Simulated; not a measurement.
# Timings for BSiH3O2: r²SCAN, CCSD(T) and more

BSiH3O2 (SMILES O=B[SiH2]O) has 7 atoms, and is taken here as neutral and with spin multiplicity 1. A run at the CCSD(T)/def2-TZVP level (148 basis functions) finished in 34 s, on 1 thread of an Arm Neoverse V1. Every run below took under a minute.

Neighbour distances include: Si–O 1.68 Å, B–Si 2.01 Å, B–O 1.22 Å, Si–H 1.49 to 1.50 Å. Single points, run with an electronic-structure code. Hardware for each run: 1 thread of an Arm Neoverse V1.
- PBE0 (def2-TZVPD, 187 functions; also forces): 7.2 s; energy −466.44202 hartree, HOMO–LUMO gap 7.78 eV, dipole 2.85 D
- CCSD(T) (def2-TZVP, 148 functions; 8 frozen orbitals): 34 s; energy −465.98751 hartree, correlation energy −0.72324 hartree

No ratio is drawn from the two times, since the runs differ in settings.

Another geometry was used too. Neighbour distances include: Si–O 1.63 Å, B–Si 1.94 Å, B–O 1.19 Å, Si–H 1.47 Å. Single point, computed with an electronic-structure code. Settings: def2-SVP (75 functions); no search from other starts. r²SCAN-D4 took 1.9 s on 1 thread of an Arm Neoverse V1. Result: energy −466.32077 hartree.

The CCSD(T)/def2-TZVP run was launched with `dft run input.yaml --threads 1 --pin off --max-ram 2610MiB --events-out events.jsonl --progress --plain --runs-dir runs`.

Times are wall-clock times, each measured once on a host shared with other jobs, which makes it rough. The program was a development build of December 2026, and later builds may differ in speed. Unless noted, its times include a search for a lower state from other starts. The results hold for the settings shown, and need not be converged.
